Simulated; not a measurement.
# Sn2F3: results and run times by method

Sn2F3 has 5 atoms, and is taken here with a charge of −1 and with spin multiplicity 1. A run at the PBE0-D4/def2-TZVPD level (232 basis functions) took 7.5 s, on 4 threads of an Arm Neoverse V1.

Neighbour distances: Sn–Sn 3.46 Å, Sn–F 1.95 to 2.18 Å. Single points, run with an electronic-structure code. Settings: def2-TZVPD (232 functions); no search from other starts; core potential. Each one ran with 4 threads of an Arm Neoverse V1.
- PBE-D4 (started from an earlier run): 2.8 s; energy −728.17708 hartree
- r²SCAN-D4 (started from an earlier run): 6.5 s; energy −728.48935 hartree
- PBE0-D4: 7.5 s; energy −728.17077 hartree, HOMO–LUMO gap 0.85 eV

No ratio to PBE-D4 is drawn for r²SCAN-D4 or PBE0-D4, because of different settings or a start from an earlier run. The highest filled level lies above zero in at least one run, where the extra charge is then held only by the finite basis.

The PBE0-D4 run was launched with `dft run in.yaml --threads 4 --pin off --events-out ev --progress --plain --max-ram 4787MiB`.

Times are wall-clock times, each measured once on a shared host, where other jobs can slow it. The times of the program are those of a development build of December 2026. The results hold for the settings shown, and need not be converged.
